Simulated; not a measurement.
# What PBE and r²SCAN cost for SnBi5O2

The system is a crystal of composition SnBi5O2. A run at the r²SCAN level (8 atoms, 6×6×6 k mesh) needed 8.2 min, on 1 thread of an Intel Xeon 6975P-C (Granite Rapids). Every run below took under ten minutes.

Cell: 8 atoms, space group C2, edges of 6.353, 6.353 and 6.735 Å, angles of 110°, 110° and 65.3°, 28.20 Å³ per atom. Single points with forces, stress, bands on a path, DOS, Bader charges, populations and fields on a grid, computed with an electronic-structure code. Settings: a 6×6×6 k mesh; no spin polarisation. Hardware for each run: 1 thread of an Intel Xeon 6975P-C (Granite Rapids).

| Method | Basis | Gap (eV) | Pressure (GPa) | Largest force (eV/Å) | Wall time |
| --- | --- | --- | --- | --- | --- |
| PBE | PAW, 420 eV | none | 0.0 | 0.008 | 4.9 min |
| r²SCAN | PAW, 500 eV | none | −1.5 | 0.167 | 8.2 min |

No ratio is drawn from the two times, since the runs differ in settings.

The r²SCAN run was launched with `dft run input.yaml --threads 1 --pin off --max-ram 2560MiB --backend cpu --events-out ev --progress --plain --runs-dir out`.

Each time is the wall time of a single run on a shared host, where other jobs can slow it. The program was a development build of December 2026, and later builds may differ in speed. The results hold for the settings shown, and need not be converged.
